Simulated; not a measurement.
# C3H8BF: results and run times by method

C3H8BF (SMILES CCCBF) has 13 atoms, and is taken here as neutral and with spin multiplicity 1. A run at the CCSD(T)/def2-TZVPP level (267 basis functions) needed 3.4 min, on 4 threads of an Arm Neoverse V1. Every run below took under five minutes.

Neighbour distances include: B–F 1.33 Å, C–C 1.52 to 1.53 Å, B–C 1.56 Å, C–H 1.09 to 1.10 Å. Single points, run with an electronic-structure code. Each one ran with 4 threads of an Arm Neoverse V1.

| Method | Basis | Energy (hartree) | Correlation energy (hartree) | HOMO–LUMO gap (eV) | Dipole (D) | Wall time | Notes |
| --- | --- | --- | --- | --- | --- | --- | --- |
| BLYP-D4 | def2-TZVPP (267 functions) | −243.89975 | – | 5.58 | – | 2.2 s |  |
| revPBE-D4 | def2-TZVPP (267 functions) | −243.92217 | – | 5.59 | – | 2.2 s |  |
| B97M-V | def2-TZVPP (267 functions) | −243.95942 | – | 6.25 | – | 9.5 s |  |
| r²SCAN-D4 | def2-TZVPP (267 functions) | −243.84513 | – | 6.21 | 1.36 | 4.8 s | also forces |
| HSE06-D4 | def2-TZVPP (267 functions) | −243.69030 | – | 7.21 | – | 3.0 s |  |
| LC-ωPBE | def2-TZVPP (267 functions) | −243.83456 | – | 13.16 | – | 2.6 s |  |
| PBE0-D4 | def2-TZVPP (267 functions) | −243.70454 | – | 8.00 | – | 2.7 s |  |
| PBE-QIDH | def2-TZVPP (267 functions) | −243.66932 | – | – | – | 6.0 s | 5 frozen orbitals |
| MP2 | def2-QZVPP (525 functions) | −243.49407 | −0.93946 | – | – | 26 s | 5 frozen orbitals |
| RPA@PBE | def2-TZVPP (267 functions) | −243.94316 | −1.44956 | – | – | 6.0 s | 5 frozen orbitals |
| CCSD(T) | def2-TZVPP (267 functions) | −243.49738 | −0.95410 | – | – | 3.4 min | 5 frozen orbitals |

With matching settings and hardware, PBE-QIDH/def2-TZVPP took about 2.7 times as long as BLYP-D4/def2-TZVPP, RPA@PBE/def2-TZVPP about 2.7 times and CCSD(T)/def2-TZVPP about 91 times. No ratio to BLYP-D4/def2-TZVPP is drawn for r²SCAN-D4/def2-TZVPP or MP2/def2-QZVPP, since the runs differ in settings.

The CCSD(T)/def2-TZVPP run was launched with `dft run in.yaml --threads 4 --pin off --events-out ev --progress --plain --max-ram 10444MiB`.

Times are wall-clock times, each measured once on a shared host, where other jobs can slow it. The program was a development build of December 2026, and later builds may differ in speed. Unless noted, its times include a search for a lower state from other starts. Results belong to these settings; their convergence is not shown here.
